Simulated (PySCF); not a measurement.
# CH9NSi3: results and run times by method

CH9NSi3 (SMILES [SiH3][SiH]1CN[SiH2]1) has 14 atoms, and is taken here as neutral and with spin multiplicity 1. An NMR calculation at the B3LYP/pcSseg-1 level (151 basis functions) took 13 s in PySCF, on 1 thread of an Arm Neoverse V1. Every run below took under a minute.

Neighbour distances include: Si–Si 2.34 Å, Si–N 1.74 Å, Si–C 1.94 Å, C–N 1.46 Å. NMR calculations, computed with PySCF 2.14.0 (with in-house routines). Settings: pcSseg-1 (151 functions); density fitting. Each run used 1 thread of an Arm Neoverse V1.

| Method | Mean C shielding (ppm) | Mean H shielding (ppm) | HOMO–LUMO gap (eV) | Wall time |
| --- | --- | --- | --- | --- |
| B97-D | 136.7 | 27.64 | 4.34 | 20 s |
| PBE | 137.0 | 27.30 | 4.19 | 20 s |
| B3LYP | 138.4 | 27.70 | 5.94 | 13 s |
| PBE0 | 145.2 | 27.53 | 6.33 | 13 s |
| mPW1PW91 | 144.4 | 27.62 | 6.37 | 13 s |

At the same numerical settings on the same kind of machine, PBE0 took about 0.64 times as long as PBE. A ratio under one can come from fewer iterations or a quieter host.

Times are wall-clock times, each measured once on a host shared with other jobs, which makes it rough. The results hold for the settings shown, and need not be converged.
